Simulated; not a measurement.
# The cost of calculations on C2H5BF

C2H5BF has 9 atoms, and is taken here with a charge of +1 and with spin multiplicity 1. A run at the CCSD(T)/def2-TZVPP level (194 basis functions) needed 60 s, on 2 threads of an Arm Neoverse V2. Every run below took under five minutes.

Neighbour distances include: B–F 1.57 Å, C–C 1.35 Å, B–C 1.47 Å, F–H 0.95 Å. Single points, run with an electronic-structure code. Settings: def2-TZVPP (194 functions). Each run used 2 threads of an Arm Neoverse V2.

| Method | Energy (hartree) | Correlation energy (hartree) | HOMO–LUMO gap (eV) | Wall time | Notes |
| --- | --- | --- | --- | --- | --- |
| PBE-D4 | −203.41364 | – | – | 1.8 s |  |
| r²SCAN-D4 | −203.55077 | – | – | 4.0 s |  |
| B3LYP-D4 | −203.67901 | – | – | 2.8 s |  |
| PBE0-D4 | −203.43057 | – | 6.24 | 2.6 s |  |
| ωB97M-V | −203.57921 | – | – | 7.5 s |  |
| CCSD(T) | −203.26791 | −0.71819 | – | 60 s | 4 frozen orbitals |

On like hardware and at like settings, r²SCAN-D4 took about 2.2 times as long as PBE-D4, ωB97M-V about 4.2 times and CCSD(T) about 33 times.

The CCSD(T) run was launched with `dft run in.yaml --threads 2 --pin off --events-out ev --progress --plain --max-ram 4352MiB`.

Each time is the wall time of a single run on a shared host, where other jobs can slow it. The program was a development build of December 2026, and later builds may differ in speed. Unless noted, its times include a search for a lower state from other starts. Results belong to these settings; their convergence is not shown here.
